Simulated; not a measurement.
# How long does CCSD(T) take for C3H8SSi?

C3H8SSi (SMILES C=CC([SiH3])S) has 13 atoms, and is taken here as neutral and with spin multiplicity 1. A run at the CCSD(T)/def2-TZVPP level (289 basis functions) needed 64 s, on 4 threads of an Intel Xeon 6975P-C (Granite Rapids). Every run below took under five minutes.

Neighbour distances include: C–S 1.82 Å, Si–C 1.90 Å, C–C 1.33 to 1.49 Å, S–H 1.34 Å. Single points, run with an electronic-structure code. Each one ran with 4 threads of an Intel Xeon 6975P-C (Granite Rapids).

| Method | Basis | Energy (hartree) | Correlation energy (hartree) | HOMO–LUMO gap (eV) | Dipole (D) | Wall time | Notes |
| --- | --- | --- | --- | --- | --- | --- | --- |
| LDA | def2-TZVPP (289 functions) | −803.18230 | – | 4.36 | – | 0.90 s |  |
| revPBE-D4 | def2-TZVPP (289 functions) | −806.71451 | – | 4.50 | – | 1.4 s |  |
| B97M-V | def2-TZVPP (289 functions) | −806.67850 | – | 5.06 | – | 4.7 s |  |
| r²SCAN-D4 | def2-TZVPP (289 functions) | −806.72257 | – | 4.92 | 1.37 | 2.8 s | also forces |
| CAM-B3LYP-D4 | def2-TZVPP (289 functions) | −806.80451 | – | 9.10 | – | 2.5 s |  |
| HSE06-D4 | def2-TZVPP (289 functions) | −806.42665 | – | 5.86 | – | 2.2 s |  |
| PBE0-D4 | def2-TZVPP (289 functions) | −806.44886 | – | 6.64 | – | 2.1 s |  |
| B2PLYP | def2-TZVPP (289 functions) | −806.48756 | – | – | – | 4.0 s | 13 frozen orbitals |
| MP2 | def2-QZVPP (551 functions) | −805.64913 | −0.86148 | – | – | 18 s | 13 frozen orbitals |
| RPA@PBE | def2-TZVPP (289 functions) | −806.09551 | −1.39366 | – | – | 3.5 s | 13 frozen orbitals |
| CCSD(T) | def2-TZVPP (289 functions) | −805.66786 | −0.90593 | – | – | 64 s | 13 frozen orbitals |

On like hardware and at like settings, B2PLYP/def2-TZVPP took about 2.7 times as long as revPBE-D4/def2-TZVPP, RPA@PBE/def2-TZVPP about 2.4 times and CCSD(T)/def2-TZVPP about 44 times. No ratio to revPBE-D4/def2-TZVPP is drawn for r²SCAN-D4/def2-TZVPP or MP2/def2-QZVPP, since the runs differ in settings.

The CCSD(T)/def2-TZVPP run was launched with `dft run in.yaml --threads 4 --pin off --events-out ev --progress --plain --max-ram 10444MiB`.

Each time is the wall time of a single run on a shared host, where other jobs can slow it. The times of the program are those of a development build of December 2026. Unless noted, its times include a search for a lower state from other starts. The results hold for the settings shown, and need not be converged.
